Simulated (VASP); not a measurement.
# Timings for Y2Mn2O7: PBE and r²SCAN

The system is a periodic cell of composition Y2Mn2O7. A run at the r²SCAN level (22 atoms, 4×4×4 k mesh) took 15 min in VASP, with 4 MPI ranks on an Intel Xeon Platinum 8488C (Sapphire Rapids).

Cell: 22 atoms, space group Fd-3m, edges of 7.001 Å, angles of 60°, 11.03 Å³ per atom. Single points with forces, stress, populations and field gradients, computed with VASP 6.6.1. Settings: a 4×4×4 k mesh; spin-polarised.

| Method | Basis | Gap (eV) | Pressure (GPa) | Largest force (eV/Å) | Net moment (μB) | Wall time | Hardware | Notes |
| --- | --- | --- | --- | --- | --- | --- | --- | --- |
| PBE+U | PAW (Mn_pv, O, Y_sv), 520 eV | 1.52 | 6.0 | 0.291 | 0.00 | 14 min | 4 MPI ranks, Intel Xeon Platinum 8375C (Ice Lake) | U = 2.9 eV on Mn |
| r²SCAN | PAW (Mn_pv, O, Y_sv), 580 eV | 1.72 | 0.1 | 0.014 | 12.00 | 15 min | 4 MPI ranks, Intel Xeon Platinum 8488C (Sapphire Rapids) |  |

No cost ratio is given, since the runs differ in hardware and settings. The time of r²SCAN includes a first step with PBE, which took 5.2 min.

Each step of the r²SCAN run was launched with `mpirun -np 4 vasp_std > vasp.out`.

Times are wall-clock times, each measured once on a shared host, where other jobs can slow it. Gaps are read on the k mesh, which can miss the band edges. Results belong to these settings; their convergence is not shown here.
